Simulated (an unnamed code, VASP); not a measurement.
What r²SCAN cost for BaZnF4

The system is a crystal of composition BaZnF4. A relaxation of cell and atoms at the r²SCAN+rVV10 level (6 atoms, 6×6×4 k mesh) needed 40 s in the unnamed code, on 2 threads of an AMD EPYC 7R13 (Zen 3).

Starting cell: 6 atoms, space group P4/mmm, edges of 3.843, 3.843 and 5.860 Å, angles of 90°, 14.42 Å³ per atom. Relaxation of cell and atoms, computed with the unnamed code. Further output: fields on a grid. Settings: plane waves to 500 eV with PAW; a 6×6×4 k mesh; no spin polarisation. r²SCAN+rVV10 took 40 s on 2 threads of an AMD EPYC 7R13 (Zen 3). Result: relaxed volume 14.35 Å³/atom, gap 4.43 eV.

Starting cell: 6 atoms, space group P4/mmm, edges of 3.900, 3.900 and 6.539 Å, angles of 90°, 16.58 Å³ per atom. Relaxation of cell and atoms, computed with VASP 6.6.1. Settings: plane waves to 600 eV with PAW (Ba_sv, F, Zn); an 8×8×4 k mesh; no spin polarisation; PBE with 1 MPI rank on an Intel Xeon Platinum 8488C (Sapphire Rapids). Result: relaxed volume 16.73 Å³/atom, gap 1.73 eV.

The r²SCAN+rVV10 run was launched with:
    dft run input.yaml --threads 2 --pin off --max-ram 18432MiB --backend cpu --events-out ev --progress --plain --runs-dir out

Times are wall-clock times, each measured once on a host shared with other jobs, which makes it rough. The unnamed code was a development build of December 2026, and later builds may differ in speed. Gaps are read on the k mesh, which can miss the band edges. The results hold for the settings shown, and need not be converged.
